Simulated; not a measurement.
How long does PBE0 take for Sn8?

Sn8 has 8 atoms, and is taken here as neutral and with spin multiplicity 1. A run at the PBE0-D4/def2-TZVP level (400 basis functions) took 13 s, on 4 threads of an AMD EPYC 9R45 (Zen 5). Every run below took under a minute.

Neighbour distances: Sn–Sn 2.90 to 3.30 Å. Single points, computed with an electronic-structure code. Settings: def2-TZVP (400 functions); no search from other starts; core potential. Each one ran with 4 threads of an AMD EPYC 9R45 (Zen 5).

Method     Energy (hartree)  HOMO–LUMO gap (eV)  Wall time  Notes
PBE-D4     −1714.82394       0.80                3.6 s      started from an earlier run
revPBE-D4  −1715.20490       0.81                3.6 s      started from an earlier run
PBE0-D4    −1714.85467       1.89                13 s

No ratio to PBE-D4 is drawn for PBE0-D4, since the runs differ in settings.

The PBE0-D4 run was launched with:
    dft run in.yaml --threads 4 --pin off --events-out ev --progress --plain --max-ram 6963MiB

Each time is the wall time of a single run on a shared host, where other jobs can slow it. The times of the program are those of a development build of December 2026. Results belong to these settings; their convergence is not shown here.
